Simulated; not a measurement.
The cost of calculations on C4H6BNS

C4H6BNS (SMILES Bc1scnc1C) has 13 atoms, and is taken here as neutral and with spin multiplicity 1. A run at the CCSD(T)/def2-SVP level (132 basis functions) needed 24 s, on 2 threads of an Intel Xeon Platinum 8488C (Sapphire Rapids). Every run below took under a minute.

Neighbour distances include: C–S 1.72 to 1.76 Å, C–N 1.31 to 1.37 Å, C–C 1.40 to 1.50 Å, B–C 1.52 Å. Single points, computed with an electronic-structure code. Each one ran with 2 threads of an Intel Xeon Platinum 8488C (Sapphire Rapids).

Method   Basis                       Energy (hartree)  Correlation energy (hartree)  Wall time  Notes
MP2      def2-TZVPP (312 functions)  −632.82671        −1.11697                      14 s       11 frozen orbitals
CCSD(T)  def2-SVP (132 functions)    −632.30655        −0.99806                      24 s       11 frozen orbitals

No ratio is drawn from the two times, since the runs differ in settings.

Another geometry was used too. Neighbour distances include: C–S 1.72 to 1.75 Å, C–N 1.29 to 1.35 Å, C–C 1.39 to 1.49 Å, B–C 1.52 Å. Single point, computed with an electronic-structure code. Settings: def2-SVP (132 functions); no search from other starts. r²SCAN-D4 took 1.9 s on 2 threads of an Intel Xeon Platinum 8488C (Sapphire Rapids). Result: energy −633.35157 hartree, HOMO–LUMO gap 3.70 eV.

The CCSD(T)/def2-SVP run was launched with:
    dft run input.yaml --threads 2 --pin off --max-ram 5220MiB --events-out events.jsonl --progress --plain --runs-dir runs

Times are wall-clock times, each measured once on a shared host, where other jobs can slow it. The times of the program are those of a development build of December 2026. Unless noted, its times include a search for a lower state from other starts. The results hold for the settings shown, and need not be converged.
